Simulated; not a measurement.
# How long does CCSD(T) take for CH6BISi?

CH6BISi (SMILES CB[SiH2]I) has 10 atoms, and is taken here as neutral and with spin multiplicity 1. A run at the CCSD(T)/def2-SVP level (102 basis functions) finished in 12 s, on 2 threads of an Intel Xeon at 2.7 GHz.

Neighbour distances include: Si–I 2.53 Å, B–Si 1.99 Å, B–C 1.57 Å, Si–H 1.50 Å. Single points, run with an electronic-structure code. Settings: core potential. Each run used 2 threads of an Intel Xeon at 2.7 GHz.

| Method | Basis | Energy (hartree) | Correlation energy (hartree) | Wall time | Notes |
| --- | --- | --- | --- | --- | --- |
| MP2 | def2-TZVPP (238 functions) | −652.59257 | −0.90572 | 8.7 s | 11 frozen orbitals |
| CCSD(T) | def2-SVP (102 functions) | −652.02441 | −0.52002 | 12 s | 11 frozen orbitals |

No ratio is drawn from the two times, since the runs differ in settings.

Neighbour distances at the start include: Si–I 2.48 Å, B–Si 1.91 Å, B–C 1.52 Å, Si–H 1.50 to 1.52 Å. Geometry optimisation, run with an electronic-structure code. Settings: def2-SVP (102 functions); core potential. B3LYP took 2.7 min on 2 threads of an Arm Neoverse N1. Result: energy −653.75503 hartree, dipole 2.25 D.

Another geometry was used too. Neighbour distances include: Si–I 2.50 Å, B–Si 1.95 Å, B–C 1.57 Å, Si–H 1.46 Å. Single point, run with an electronic-structure code. Settings: def2-SVP (102 functions); no search from other starts; core potential. r²SCAN-D4 took 1.5 s on 2 threads of an Intel Xeon at 2.7 GHz. Result: energy −653.67293 hartree.

The CCSD(T)/def2-SVP run was launched with `dft run input.yaml --threads 2 --pin off --max-ram 4350MiB --events-out events.jsonl --progress --plain --runs-dir runs`.

Each time is the wall time of a single run on a shared host, where other jobs can slow it. The program was a development build of December 2026, and later builds may differ in speed. Unless noted, its times include a search for a lower state from other starts. Results belong to these settings; their convergence is not shown here.
